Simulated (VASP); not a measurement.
# K2NaCrF6 at 2 levels of theory: results, times and hardware

The system is a crystal of composition K2NaCrF6. A run at the r²SCAN level (10 atoms, 7×7×7 k mesh) finished in 7.3 min in VASP, with 1 MPI rank on an Intel Xeon Platinum 8488C (Sapphire Rapids). Every run below took under ten minutes.

Starting cell: 10 atoms, space group Fm-3m, edges of 5.851 Å, angles of 60°, 14.17 Å³ per atom. Relaxation of cell and atoms, run with VASP 6.6.1. Further output: populations. Settings: plane waves to 600 eV with PAW (Cr_pv, F, K_sv, Na_pv); a 4×4×4 k mesh; spin-polarised. PBE+U (U = 3.7 eV on Cr) took 9.7 min with 1 MPI rank on an Intel Xeon Platinum 8488C (Sapphire Rapids). Result: relaxed volume 14.98 Å³/atom, gap 4.18 eV, net moment 3.00 μB.

Another cell: 10 atoms, space group Fm-3m, edges of 5.913 Å, angles of 60°, 14.62 Å³ per atom. Single point with forces, stress and populations, computed with VASP 6.6.1. Settings: plane waves to 520 eV with PAW (Cr_pv, F, K_sv, Na_pv); a 7×7×7 k mesh; no spin polarisation. r²SCAN took 7.3 min with 1 MPI rank on an Intel Xeon Platinum 8488C (Sapphire Rapids). Result: no gap, pressure −2.6 GPa, largest force 0.012 eV/Å.

The time of r²SCAN includes a first step with PBE, which took 1.9 min.

Each step of the r²SCAN run was launched with `mpirun -np 1 vasp_std > vasp.out`.

Times are wall-clock times, each measured once on a host shared with other jobs, which makes it rough. Gaps are read on the k mesh, which can miss the band edges. Results belong to these settings; their convergence is not shown here.
